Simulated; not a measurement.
What HF and r²SCAN cost for CH2CuKOSi

CH2CuKOSi has 7 atoms, and is taken here as neutral and with spin multiplicity 1. A run at the r²SCAN-D4/def2-SVP level (111 basis functions) needed 3.9 s, on 2 threads of an Arm Neoverse V1. Every run below took under ten seconds.

Neighbour distances include: K–Cu 3.04 Å, Cu–O 1.82 Å, K–Si 3.23 Å, K–O 2.24 Å. Single points, computed with an electronic-structure code. Each one ran with 2 threads of an Arm Neoverse V1.

Method     Basis                     Energy (hartree)  Wall time  Notes
r²SCAN-D4  def2-SVP (111 functions)  −2643.79027       3.9 s      no search from other starts
HF         STO-3G (52 functions)     −2611.24838       3.3 s

No ratio is drawn from the two times, since the runs differ in settings.

The r²SCAN-D4/def2-SVP run was launched with:
    dft run input.yaml --threads 2 --pin off --max-ram 4350MiB --events-out events.jsonl --progress --plain --runs-dir runs

Each time is the wall time of a single run on a shared host, where other jobs can slow it. The times of the program are those of a development build of December 2026. Unless noted, its times include a search for a lower state from other starts. The results hold for the settings shown, and need not be converged.
